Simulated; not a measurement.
# How long does CCSD(T) take for CH6HfO3Se?

CH6HfO3Se has 12 atoms, and is taken here with a charge of +1 and with spin multiplicity 2. A run at the CCSD(T)/def2-TZVPP level (312 basis functions) took 1.7 min, on one NVIDIA H100 GPU and 2 threads of an AMD EPYC 7R13 (Zen 3). Every run below took under five minutes.

Neighbour distances include: Hf–Se 2.60 Å, Hf–O 1.92 to 1.93 Å, C–Se 1.97 Å, O–H 0.95 Å. Single points, computed with an electronic-structure code. Settings: unrestricted; core potential. Each run used one NVIDIA H100 GPU and 2 threads of an AMD EPYC 7R13 (Zen 3).

| Method | Basis | Energy (hartree) | Correlation energy (hartree) | Wall time | Notes |
| --- | --- | --- | --- | --- | --- |
| PBE-D4 | def2-TZVPP (312 functions) | −2716.42349 | – | 17 s |  |
| r²SCAN-D4 | def2-TZVPP (312 functions) | −2716.93010 | – | 14 s |  |
| B3LYP-D4 | def2-TZVPP (312 functions) | −2717.11750 | – | 11 s |  |
| PBE0-D4 | def2-TZVPP (312 functions) | −2716.46421 | – | 11 s |  |
| ωB97M-V | def2-TZVPP (312 functions) | −2716.74144 | – | 14 s |  |
| B2PLYP | def2-TZVPP (312 functions) | −2716.38650 | – | 11 s | 13 frozen orbitals |
| MP2 | def2-QZVPP (578 functions) | −2715.33749 | −1.88142 | 17 s | 13 frozen orbitals |
| CCSD(T) | def2-TZVPP (312 functions) | −2714.93263 | −1.53701 | 1.7 min | 13 frozen orbitals |

No ratio to PBE-D4/def2-TZVPP is drawn for the higher levels, because of different settings or searches for a lower state.

The CCSD(T)/def2-TZVPP run was launched with `dft run in.yaml --threads 2 --pin off --events-out ev --progress --plain --max-ram 32768MiB --backend cuda --devices 0, --max-vram 18GiB`.

Times are wall-clock times, each measured once on a shared host, where other jobs can slow it. Other jobs may have used the GPU too. The program was a development build of December 2026, and later builds may differ in speed. Unless noted, its times include a search for a lower state from other starts. The results hold for the settings shown, and need not be converged.
